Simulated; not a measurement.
# Si2HOCl at 3 levels of theory: results, times and hardware

Si2HOCl has 5 atoms, and is taken here as neutral and with spin multiplicity 1. A run at the CCSD(T)/def2-TZVP level (148 basis functions) needed 9.0 s, on 1 thread of an AMD EPYC 9R45 (Zen 5).

Neighbour distances: Si–Cl 2.12 Å, Si–O 1.66 to 1.68 Å, Si–H 1.54 Å. Single points, computed with an electronic-structure code. Each run used 1 thread of an AMD EPYC 9R45 (Zen 5).

| Method | Basis | Energy (hartree) | Correlation energy (hartree) | HOMO–LUMO gap (eV) | Dipole (D) | Wall time | Notes |
| --- | --- | --- | --- | --- | --- | --- | --- |
| PBE0 | def2-TZVPD (181 functions) | −1114.65099 | – | 4.24 | 1.44 | 2.9 s | also forces |
| CCSD(T) | def2-TZVP (148 functions) | −1113.61328 | −0.67617 | – | – | 9.0 s | 16 frozen orbitals |

No cost ratio is given, since the runs differ in settings.

Another geometry was used too. Neighbour distances: Si–Cl 2.09 Å, Si–O 1.60 to 1.64 Å, Si–H 1.49 Å. Single point, computed with an electronic-structure code. Settings: def2-SVP (73 functions); no search from other starts. r²SCAN-D4 took 0.60 s on 1 thread of an AMD EPYC 9R45 (Zen 5). Result: energy −1114.54176 hartree, HOMO–LUMO gap 2.60 eV.

The CCSD(T)/def2-TZVP run was launched with `dft run input.yaml --threads 1 --pin off --max-ram 2610MiB --events-out events.jsonl --progress --plain --runs-dir runs`.

Times are wall-clock times, each measured once on a host shared with other jobs, which makes it rough. The program was a development build of December 2026, and later builds may differ in speed. Unless noted, its times include a search for a lower state from other starts. Results belong to these settings; their convergence is not shown here.
